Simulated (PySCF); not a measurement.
# SiH2I2 at 9 levels of theory: results, times and hardware

SiH2I2 has 5 atoms, and is taken here as neutral and with spin multiplicity 1. A run at the CCSD(T)/def2-TZVPP level (170 basis functions) took 5.5 min in PySCF, on 2 threads of an AMD EPYC 9R45 (Zen 5).

Neighbour distances: Si–I 2.46 Å, I–H 1.61 Å, Si–H 1.53 Å. No bond of normal length joins SiHI and HI, which come within 6.07 Å. The geometry comes from a search for a transition state. Single points, computed with PySCF 2.14.0. Settings: def2-TZVPP (170 functions); density fitting; core potential. Hardware for each run: 2 threads of an AMD EPYC 9R45 (Zen 5).

| Method | Energy (hartree) | Correlation energy (hartree) | HOMO–LUMO gap (eV) | Dipole (D) | Wall time | Notes |
| --- | --- | --- | --- | --- | --- | --- |
| PBE-D4 | −885.92526 | – | 1.84 | 0.68 | 18 s |  |
| SVWN5 | −884.10579 | – | 1.74 | 0.77 | 10 s |  |
| r²SCAN-D4 | −886.29725 | – | 2.13 | 0.77 | 18 s |  |
| B3LYP-D4 | −886.32021 | – | 3.30 | 0.88 | 9.3 s |  |
| PBE0-D4 | −886.00170 | – | 3.64 | 0.88 | 8.4 s |  |
| ωB97M-V | −886.03680 | – | 7.61 | 1.10 | 31 s |  |
| B2PLYP | −885.64156 | – | – | – | 7.8 s | 13 frozen orbitals |
| MP2 | −884.51705 | −1.10424 | – | – | 1.9 s | 13 frozen orbitals |
| CCSD(T) | −884.50980 | −1.09699 | – | – | 5.5 min | 13 frozen orbitals |

At the same numerical settings on the same kind of machine, ωB97M-V took about 1.7 times as long as PBE-D4, B2PLYP about 0.43 times and CCSD(T) about 18 times. A ratio under one can come from fewer iterations or a quieter host. No ratio to PBE-D4 is drawn for MP2, because of a very short run. MP2 gives 101 % of the correlation energy of CCSD(T).

The CCSD(T) run was launched with `python input.py`.

Each time is the wall time of a single run on a shared host, where other jobs can slow it. The results hold for the settings shown, and need not be converged.
